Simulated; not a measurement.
# How long does CCSD(T) take for B4H10?

B4H10 has 14 atoms, and is taken here as neutral and with spin multiplicity 1. A run at the CCSD(T)/def2-TZVPP level (264 basis functions) finished in 5.5 min, on 4 threads of an Arm Neoverse V2, building on an earlier run.

Neighbour distances: B–B 1.72 to 1.84 Å, B–H 1.20 to 1.42 Å. Single points, run with an electronic-structure code. Settings: no search from other starts. Each one ran with 4 threads of an Arm Neoverse V2.

| Method | Basis | Energy (hartree) | Correlation energy (hartree) | HOMO–LUMO gap (eV) | Wall time | Notes |
| --- | --- | --- | --- | --- | --- | --- |
| PBE-D4 | def2-TZVP (184 functions) | −105.22523 | – | 7.02 | 1.1 s | started from an earlier run |
| revPBE-D4 | def2-TZVP (184 functions) | −105.40943 | – | 7.09 | 1.2 s | started from an earlier run |
| r²SCAN-D4 | def2-TZVP (184 functions) | −105.33588 | – | 7.63 | 2.4 s | started from an earlier run |
| HF | 6-31G (56 functions) | −104.38443 | – | 15.86 | 0.20 s |  |
| B3LYP-D4 | def2-TZVP (184 functions) | −105.44369 | – | 8.82 | 1.5 s | started from an earlier run |
| CAM-B3LYP-D4 | def2-TZVP (184 functions) | −105.32423 | – | 11.67 | 1.6 s | started from an earlier run |
| ωB97M-V | def2-TZVP (184 functions) | −105.30863 | – | 13.27 | 4.8 s | started from an earlier run |
| B2PLYP | def2-TZVP (184 functions) | −105.26488 | – | – | 2.4 s | 4 frozen orbitals; started from an earlier run |
| MP2 | def2-TZVP (184 functions) | −105.00679 | −0.51213 | – | 1.1 s | 4 frozen orbitals; started from an earlier run |
| RPA@PBE | def2-TZVP (184 functions) | −105.40015 | −0.94225 | – | 2.6 s | 4 frozen orbitals; started from an earlier run |
| CCSD(T) | def2-TZVPP (264 functions) | −105.11080 | −0.61422 | – | 5.5 min | 4 frozen orbitals; started from an earlier run |

No ratio to PBE-D4/def2-TZVP is drawn for the higher levels, because of different settings or a start from an earlier run.

The CCSD(T)/def2-TZVPP run was launched with `dft run in.yaml --threads 4 --pin off --events-out ev --progress --plain --max-ram 3916MiB`.

Each time is the wall time of a single run on a shared host, where other jobs can slow it. The program was a development build of December 2026, and later builds may differ in speed. The results hold for the settings shown, and need not be converged.
